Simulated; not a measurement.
# How long does r²SCAN take for Ga3S2?

The system is a crystal of composition Ga3S2. A run at the r²SCAN level (5 atoms, 12×12×4 k mesh) finished in 50 s, on 1 thread of an AMD EPYC (Zen 3).

Starting cell: 5 atoms, space group P-3m1, edges of 3.641, 3.641 and 8.591 Å, angles of 90°, 90° and 120°, 19.73 Å³ per atom. Relaxation of cell and atoms, run with an electronic-structure code. Settings: plane waves to 420 eV with PAW; a 12×12×4 k mesh; no spin polarisation. PBE took 2.2 min on 1 thread of an AMD EPYC (Zen 3). Result: relaxed volume 19.29 Å³/atom, no gap.

Another cell: 5 atoms, space group P-3m1, edges of 3.559, 3.559 and 10.618 Å, angles of 90°, 90° and 120°, 23.29 Å³ per atom. Single point with forces and stress, computed with an electronic-structure code. Settings: plane waves to 500 eV with PAW; a 12×12×4 k mesh; no spin polarisation. r²SCAN took 50 s on 1 thread of an AMD EPYC (Zen 3). Result: no gap, pressure −2.0 GPa, largest force 0.350 eV/Å.

The r²SCAN run was launched with `dft run input.yaml --threads 1 --pin off --max-ram 2560MiB --backend cpu --events-out ev --progress --plain --runs-dir out`.

Each time is the wall time of a single run on a shared host, where other jobs can slow it. The times of the program are those of a development build of December 2026. The results hold for the settings shown, and need not be converged.
